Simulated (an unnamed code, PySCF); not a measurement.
# Timings for CH7B2NO: KT3, RPA@PBE0 and more

CH7B2NO (SMILES BOBNC) has 12 atoms, and is taken here as neutral and with spin multiplicity 1.

Neighbour distances include: B–O 1.33 to 1.36 Å, C–N 1.44 Å, B–N 1.40 Å, N–H 1.01 Å. NMR calculations, run with PySCF 2.14.0 (with in-house routines). Settings: density fitting. Each one ran with 1 thread of an Arm Neoverse V2.

| Method | Basis | Mean C shielding (ppm) | Mean H shielding (ppm) | HOMO–LUMO gap (eV) | Wall time | Notes |
| --- | --- | --- | --- | --- | --- | --- |
| KT3 | pcSseg-2 (278 functions) | 153.1 | 27.64 | 4.66 | 34 s |  |
| PBE0 | pcSseg-1 (120 functions) | 157.6 | 27.43 | 6.72 | 6.0 s | continuum solvent, water |

No ratio is drawn from the two times, since the runs differ in settings.

Another geometry was used too. Neighbour distances include: B–O 1.29 to 1.33 Å, C–N 1.44 Å, B–N 1.40 Å, N–H 1.01 Å. Single point, computed with the unnamed code. Settings: def2-QZVP (495 functions), RPA@PBE0 (5 frozen orbitals). Result: energy −222.15610 hartree, correlation energy −1.34678 hartree.

The RPA@PBE0/def2-QZVP run was launched with `dft run input.yaml --threads 4 --pin off --max-ram 10800MiB --backend cpu --events-out ev --progress --plain --runs-dir out`.

Times are wall-clock times, each measured once on a shared host, where other jobs can slow it. The unnamed code was a development build of December 2026. The results hold for the settings shown, and need not be converged.
